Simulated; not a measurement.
# What LDA and B3LYP cost for SiH5SF

SiH5SF has 8 atoms, and is taken here as neutral and with spin multiplicity 1. A geometry optimisation at the B3LYP-D4/def2-SVP level (75 basis functions) took 51 s, on 1 thread of an Arm Neoverse V1.

Neighbour distances at the start include: Si–S 2.16 Å, Si–F 1.63 Å, S–H 1.35 Å, Si–H 1.48 Å. No bond of normal length joins SiH3SF and H2, which come within 2.46 Å. Geometry optimisation, computed with an electronic-structure code. Settings: def2-SVP (75 functions). B3LYP-D4 took 51 s on 1 thread of an Arm Neoverse V1. Result: energy −790.33269 hartree, dipole 1.21 D.

Neighbour distances at the start include: Si–S 2.15 Å, Si–F 1.61 Å, S–H 1.36 Å, Si–H 1.49 to 1.50 Å. No bond of normal length joins SiH3SF and H2, which come within 2.00 Å. Geometry optimisation, run with an electronic-structure code. Settings: 6-31G* (63 functions). LDA took 7.8 s on 1 thread of an Arm Neoverse V1. Result: energy −787.30594 hartree, dipole 1.34 D.

The B3LYP-D4/def2-SVP run was launched with `dft run input.yaml --threads 1 --pin off --max-ram 2048MiB --backend cpu --events-out ev --progress --plain --runs-dir out`.

Times are wall-clock times, each measured once on a shared host, where other jobs can slow it. The program was a development build of December 2026, and later builds may differ in speed. Unless noted, its times include a search for a lower state from other starts. Results belong to these settings; their convergence is not shown here.
